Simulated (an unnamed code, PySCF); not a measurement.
# The cost of calculations on C3H5F2

C3H5F2 (SMILES C[CH]C(F)F) has 10 atoms, and is taken here as neutral and with spin multiplicity 2. A run at the CCSD(T)/def2-SVP level (95 basis functions) finished in 24 s in the unnamed code, on 2 threads of an Arm Neoverse V2.

Neighbour distances: C–F 1.37 to 1.38 Å, C–C 1.48 to 1.49 Å, C–H 1.09 to 1.11 Å. Single points, computed with the unnamed code. Settings: unrestricted. Each run used 2 threads of an Arm Neoverse V2.

| Method | Basis | Energy (hartree) | Correlation energy (hartree) | Dipole (D) | Wall time | Notes |
| --- | --- | --- | --- | --- | --- | --- |
| PBE0 | def2-TZVPD (236 functions) | −316.75835 | – | 2.14 | 8.1 s | also forces |
| MP2 | def2-TZVPP (225 functions) | −316.46100 | −0.97677 | – | 5.1 s | 5 frozen orbitals |
| CCSD(T) | def2-SVP (95 functions) | −315.92469 | −0.81962 | – | 24 s | 5 frozen orbitals |

No ratio to PBE0/def2-TZVPD is drawn for MP2/def2-TZVPP or CCSD(T)/def2-SVP, since the runs differ in settings.

Another geometry was used too. Neighbour distances: C–F 1.35 to 1.37 Å, C–C 1.48 Å, C–H 1.09 to 1.11 Å. Single points, run with PySCF 2.14.0 (with in-house routines). Settings: unrestricted; density fitting. Each run used 1 thread of an Arm Neoverse V1.

| Method | Basis | Energy (hartree) | Dipole (D) |
| --- | --- | --- | --- |
| LDA | 6-311+G** (140 functions) | −314.68832 | 2.63 |
| M06-2X | cc-pVTZ (220 functions) | −316.95387 | 2.43 |

Another geometry was used too. Neighbour distances: C–F 1.36 to 1.38 Å, C–C 1.47 Å, C–H 1.07 to 1.10 Å. Single point, run with the unnamed code. Settings: def2-SVP (95 functions); unrestricted; no search from other starts. r²SCAN-D4 took 2.6 s on 2 threads of an Arm Neoverse V2. Result: energy −316.55928 hartree.

The CCSD(T)/def2-SVP run was launched with `dft run input.yaml --threads 2 --pin off --max-ram 4350MiB --events-out events.jsonl --progress --plain --runs-dir runs`.

Times are wall-clock times, each measured once on a shared host, where other jobs can slow it. The unnamed code was a development build of December 2026, and later builds may differ in speed. Unless noted, its times include a search for a lower state from other starts. Results belong to these settings; their convergence is not shown here.
